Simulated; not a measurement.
BSiH3SO at 6 levels of theory: results, times and hardware

BSiH3SO has 7 atoms, and is taken here as neutral and with spin multiplicity 1. A run at the CCSD(T)/def2-TZVPP level (188 basis functions) took 49 s, on 2 threads of an Arm Neoverse V2. Every run below took under a minute.

Neighbour distances include: Si–S 1.93 Å, Si–O 1.61 Å, B–O 1.35 Å, Si–H 1.47 Å. Single points, run with an electronic-structure code. Settings: def2-TZVPP (188 functions). Each one ran with 2 threads of an Arm Neoverse V2.

Method     Energy (hartree)  Correlation energy (hartree)  HOMO–LUMO gap (eV)  Wall time  Notes
PBE-D4     −789.26714        –                             –                   2.2 s
r²SCAN-D4  −789.60285        –                             –                   5.0 s
B3LYP-D4   −789.76553        –                             –                   2.6 s
PBE0-D4    −789.33222        –                             5.67                2.9 s
ωB97M-V    −789.63345        –                             –                   10 s
CCSD(T)    −788.59146        −0.67084                      –                   49 s       12 frozen orbitals

At the same numerical settings on the same kind of machine, r²SCAN-D4 took about 2.2 times as long as PBE-D4, ωB97M-V about 4.4 times and CCSD(T) about 22 times.

The CCSD(T) run was launched with:
    dft run in.yaml --threads 2 --pin off --events-out ev --progress --plain --max-ram 4352MiB

Times are wall-clock times, each measured once on a shared host, where other jobs can slow it. The program was a development build of December 2026, and later builds may differ in speed. Unless noted, its times include a search for a lower state from other starts. The results hold for the settings shown, and need not be converged.
